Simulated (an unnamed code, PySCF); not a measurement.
# CH2Cl: results and run times by method

CH2Cl has 4 atoms, and is taken here as neutral and with spin multiplicity 2. A run at the CCSDT(Q)/cc-pVTZ level (92 basis functions) finished in 17 s in the unnamed code, on one NVIDIA H100 GPU and 2 threads of an AMD EPYC 7R13 (Zen 3).

Neighbour distances: C–Cl 1.69 Å, C–H 1.08 Å. Single points, computed with the unnamed code. Settings: cc-pVTZ (92 functions); unrestricted.

| Method | Energy (hartree) | Correlation energy (hartree) | Wall time | Hardware | Notes |
| --- | --- | --- | --- | --- | --- |
| BLYP | −499.45345 | – | 2.0 s | 1 × NVIDIA H100 + 2 threads, AMD EPYC 7R13 (Zen 3) |  |
| PBE | −499.23232 | – | 3.6 s | 1 × NVIDIA H100 + 2 threads, AMD EPYC 7R13 (Zen 3) |  |
| r²SCAN | −499.42304 | – | 2.3 s | 1 × NVIDIA H100 + 2 threads, AMD EPYC 7R13 (Zen 3) |  |
| HF | −498.51489 | – | 0.64 s | 1 thread, AMD EPYC 7R13 (Zen 3) |  |
| B3LYP | −499.49484 | – | 3.8 s | 1 × NVIDIA H100 + 2 threads, AMD EPYC 7R13 (Zen 3) |  |
| PBE0 | −499.27642 | – | 2.1 s | 1 × NVIDIA H100 + 2 threads, AMD EPYC 7R13 (Zen 3) |  |
| ωB97M-V | −499.42721 | – | 2.2 s | 1 × NVIDIA H100 + 2 threads, AMD EPYC 7R13 (Zen 3) |  |
| B2PLYP | −499.30766 | – | 2.6 s | 1 × NVIDIA H100 + 2 threads, AMD EPYC 7R13 (Zen 3) | 6 frozen orbitals |
| RPA@PBE | −499.07547 | −0.58167 | 3.7 s | 1 × NVIDIA H100 + 2 threads, AMD EPYC 7R13 (Zen 3) | 6 frozen orbitals |
| CCSD(T) | −498.89689 | −0.38199 | 3.3 s | 1 × NVIDIA H100 + 2 threads, AMD EPYC 7R13 (Zen 3) | 6 frozen orbitals |
| CCSDT(Q) | −498.89839 | −0.38348 | 17 s | 1 × NVIDIA H100 + 2 threads, AMD EPYC 7R13 (Zen 3) | 6 frozen orbitals |

No ratio to PBE is drawn for the higher levels, because of searches for a lower state. CCSDT(Q) lies 1.50 millihartree below CCSD(T).

Another geometry was used too. Neighbour distances: C–Cl 1.70 Å, C–H 1.09 Å. Single points, run with PySCF 2.14.0 (with in-house routines). Settings: ma-def2-TZVP (88 functions); unrestricted. Hardware for each run: 1 thread of an Intel Xeon 6975P-C (Granite Rapids).

| Method | Energy (hartree) | Correlation energy (hartree) | Dipole (D) | Notes |
| --- | --- | --- | --- | --- |
| HF | −498.50818 | – | 1.44 | density fitting |
| MP2 | −498.83697 | −0.32874 | – | 6 frozen orbitals |
| CCSD(T) | −498.88445 | −0.37623 | – | 6 frozen orbitals |

No ratio to HF is drawn for MP2 or CCSD(T), since the runs differ in settings. MP2 gives 87 % of the correlation energy of CCSD(T).

The CCSDT(Q)/cc-pVTZ run was launched with `dft run in.yaml --threads 2 --pin off --events-out ev --progress --plain --max-ram 24576MiB --backend cuda --devices 0, --max-vram 18GiB`.

Times are wall-clock times, each measured once on a host shared with other jobs, which makes it rough. Other jobs may have used the GPU too. The times of the unnamed code are those of a development build of December 2026. Unless noted, its times include a search for a lower state from other starts. The results hold for the settings shown, and need not be converged.
